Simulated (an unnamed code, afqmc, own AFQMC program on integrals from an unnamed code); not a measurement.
# Timings for C4H10GeO: PBE, CCSD(T) and more

C4H10GeO has 16 atoms, and is taken here as neutral and with spin multiplicity 1. A run at the CCSD(T)/def2-TZVPP level (343 basis functions) finished in 9.0 s in the unnamed code, on one NVIDIA H100 GPU and 1 thread of an AMD EPYC 7R13 (Zen 3).

Neighbour distances include: Ge–O 1.79 Å, Ge–C 2.01 Å, C–O 1.41 Å, C–C 1.52 Å. Single points, run with the unnamed code. Each one ran with one NVIDIA H100 GPU and 1 thread of an AMD EPYC 7R13 (Zen 3).

| Method | Basis | Energy (hartree) | Correlation energy (hartree) | Wall time | Notes |
| --- | --- | --- | --- | --- | --- |
| PBE | def2-TZVP (263 functions) | −2310.15061 | – | 4.4 s | unrestricted |
| r²SCAN | def2-TZVP (263 functions) | −2310.62180 | – | 11 s | unrestricted |
| HF | def2-SVP (152 functions) | −2307.09044 | – | 3.6 s | unrestricted |
| B3LYP | def2-TZVP (263 functions) | −2310.82856 | – | 10 s | unrestricted |
| PBE0 | def2-TZVP (263 functions) | −2310.22842 | – | 9.5 s | unrestricted |
| ωB97M-V | def2-TZVP (263 functions) | −2310.53947 | – | 13 s | unrestricted |
| B2PLYP | def2-TZVP (263 functions) | −2310.14878 | – | 8.5 s | 19 frozen orbitals; unrestricted |
| MP2 | def2-QZVPP (674 functions) | −2308.78577 | −1.11240 | 8.5 s | 19 frozen orbitals |
| CCSD(T) | def2-TZVPP (343 functions) | −2308.76427 | −1.14397 | 9.0 s | 19 frozen orbitals |

No ratio to PBE/def2-TZVP is drawn for the higher levels, because of different settings or searches for a lower state.

The geometry is the same as above. Single point, run with afqmc (an in-house AFQMC program). Settings: def2-SVP (152 functions); 36 correlated electrons; integrals made beforehand. AFQMC/CISD (phaseless, with the CISD trial state; statistical error 0.73 millihartree) result: energy −2308.03683 hartree.

The CCSD(T)/def2-TZVPP run was launched with `dft run in.yaml --threads 1 --pin off --events-out ev --progress --plain --max-ram 16896MiB --backend cuda --devices 0, --max-vram 18GiB`.

Times are wall-clock times, each measured once on a host shared with other jobs, which makes it rough. Other jobs may have used the GPU too. The times of the unnamed code are those of a development build of December 2026. Unless noted, its times include a search for a lower state from other starts. The results hold for the settings shown, and need not be converged.
